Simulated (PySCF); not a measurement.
# The cost of calculations on C5H3O4

C5H3O4 (SMILES O=COc1ccoc1[O-]) has 12 atoms, and is taken here with a charge of −1 and with spin multiplicity 1. An NMR calculation at the PBE0/pcSseg-1 level (168 basis functions) finished in 30 s in PySCF, on 1 thread of an Intel Xeon Platinum 8488C (Sapphire Rapids).

Neighbour distances: C–O 1.22 to 1.39 Å, C–C 1.35 to 1.42 Å, C–H 1.07 to 1.11 Å. NMR calculations, run with PySCF 2.14.0 (with in-house routines). Settings: density fitting. Each one ran with 1 thread of an Intel Xeon Platinum 8488C (Sapphire Rapids).

| Method | Basis | Mean C shielding (ppm) | Mean H shielding (ppm) | HOMO–LUMO gap (eV) | Wall time | Notes |
| --- | --- | --- | --- | --- | --- | --- |
| OPBE | def2-SVPD (216 functions) | 75.1 | 24.68 | 2.41 | 46 s |  |
| PBE0 | pcSseg-1 (168 functions) | 54.1 | 24.77 | 4.24 | 30 s | also field gradients, a triplet excitation and fields on a grid |

No cost ratio is given, since the runs differ in settings.

Times are wall-clock times, each measured once on a host shared with other jobs, which makes it rough. Results belong to these settings; their convergence is not shown here.
